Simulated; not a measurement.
# NaC: results and run times by method

The system is a crystal of composition NaC. A run at the B3LYP level (4 atoms, 4×4×4 k mesh) finished in 9.7 s, on 4 threads of an Arm Neoverse V1. Every run below took under a minute.

Starting cell: 4 atoms, space group Immm, edges of 4.677 Å, angles of 127°, 109° and 94.1°, 18.05 Å³ per atom. Relaxations at fixed volume, computed with an electronic-structure code. Settings: an 8×8×8 k mesh; no spin polarisation. Each run used 4 threads of an Arm Neoverse V1.

| Method | Basis | Gap (eV) | Wall time |
| --- | --- | --- | --- |
| PBEsol | PAW, 420 eV | 3.39 | 4.8 s |
| RPBE | PAW, 420 eV | 3.63 | 6.3 s |
| r²SCAN | PAW, 500 eV | 3.81 | 15 s |

No ratio to PBEsol is drawn for r²SCAN, since the runs differ in settings.

The cell is the same as at the start above. Single points with forces, stress and populations, computed with an electronic-structure code. Settings: plane waves to 420 eV with PAW; a 4×4×4 k mesh; no spin polarisation. Each run used 4 threads of an Arm Neoverse V1.

| Method | Gap (eV) | Pressure (GPa) | Largest force (eV/Å) | Wall time | Notes |
| --- | --- | --- | --- | --- | --- |
| PBE | 3.50 | 0.0 | 0.005 | 0.63 s | also fields on a grid |
| B3LYP | 5.29 | −1.0 | 1.050 | 9.7 s | also DOS |

No cost ratio is given, since the runs differ in settings. The gap is 1.79 eV wider with B3LYP than with PBE.

The B3LYP run was launched with `dft run input.yaml --threads 4 --pin off --max-ram 8192MiB --backend cpu --events-out ev --progress --plain --runs-dir out`.

Times are wall-clock times, each measured once on a host shared with other jobs, which makes it rough. The times of the program are those of a development build of December 2026. Gaps are read on the k mesh, which can miss the band edges. The results hold for the settings shown, and need not be converged.
